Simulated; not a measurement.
# Cd2B30N32 at 2 levels of theory: results, times and hardware

The system is a supercell of composition Cd2B30N32. A run at the HSE06 level (64 atoms, 1×1×1 shifted k mesh) finished in 18 s, on one NVIDIA GB300 GPU and 8 threads of an Arm Neoverse V2.

Cell: 64 atoms, edges of 7.212 Å, angles of 90°, 5.86 Å³ per atom. Single point with forces, populations and analysis of states, run with an electronic-structure code. Settings: plane waves to 420 eV with PAW; a 1×1×1 shifted k mesh; no spin polarisation; symmetry off. HSE06 took 18 s on one NVIDIA GB300 GPU and 8 threads of an Arm Neoverse V2. Result: gap 0.80 eV, largest force 0.261 eV/Å.

At one k point in this cell, the results of HSE06 may be off.

Starting cell: 64 atoms, edges of 7.212 Å, angles of 90°, 5.86 Å³ per atom. Its atoms' positions may differ from those above. Relaxation of the atoms, run with an electronic-structure code. Further output: populations. Settings: plane waves to 420 eV with PAW; a 1×1×1 shifted k mesh; no spin polarisation; symmetry off. PBEsol took 14 s on one NVIDIA GB300 GPU and 8 threads of an Arm Neoverse V2. Result: no gap.

The HSE06 run was launched with `dft run in.yaml --threads 8 --pin off --max-ram 118750MiB --runs-dir r --events-out ev --progress --plain --backend cuda --devices 0,`.

Times are wall-clock times, each measured once on a host shared with other jobs, which makes it rough. Other jobs may have used the GPU too. The times of the program are those of a development build of December 2026. Gaps lie between the cell's highest filled and lowest empty level on the k mesh. The 1×1×1 mesh is coarse, and a denser one would cost more. The results hold for the settings shown, and need not be converged.
